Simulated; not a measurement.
# The cost of calculations on LiSiNH2Te

LiSiNH2Te has 6 atoms, and is taken here as neutral and with spin multiplicity 1. A run at the CCSD(T)/def2-TZVP level (144 basis functions) finished in 49 s, on 1 thread of an Arm Neoverse V2. Every run below took under a minute.

Neighbour distances include: Si–Te 2.49 Å, Li–Te 2.59 Å, Si–N 1.92 Å, Li–Si 2.79 Å. Single points, computed with an electronic-structure code. Settings: core potential. Each one ran with 1 thread of an Arm Neoverse V2.
- PBE0 (def2-TZVPD, 174 functions; also forces): 8.1 s; energy −620.92225 hartree, HOMO–LUMO gap 3.61 eV, dipole 5.97 D
- CCSD(T) (def2-TZVP, 144 functions; 10 frozen orbitals): 49 s; energy −619.95553 hartree, correlation energy −0.84170 hartree

No cost ratio is given, since the runs differ in settings.

Another geometry was used too. Neighbour distances include: Si–Te 2.44 Å, Li–Te 2.58 Å, Si–N 1.87 Å, Li–Si 2.88 Å. Single point, computed with an electronic-structure code. Settings: def2-SVP (77 functions); no search from other starts; core potential. r²SCAN-D4 took 2.4 s on 1 thread of an Arm Neoverse V2. Result: energy −620.97591 hartree.

The CCSD(T)/def2-TZVP run was launched with `dft run input.yaml --threads 1 --pin off --max-ram 2610MiB --events-out events.jsonl --progress --plain --runs-dir runs`.

Times are wall-clock times, each measured once on a host shared with other jobs, which makes it rough. The program was a development build of December 2026, and later builds may differ in speed. Unless noted, its times include a search for a lower state from other starts. The results hold for the settings shown, and need not be converged.
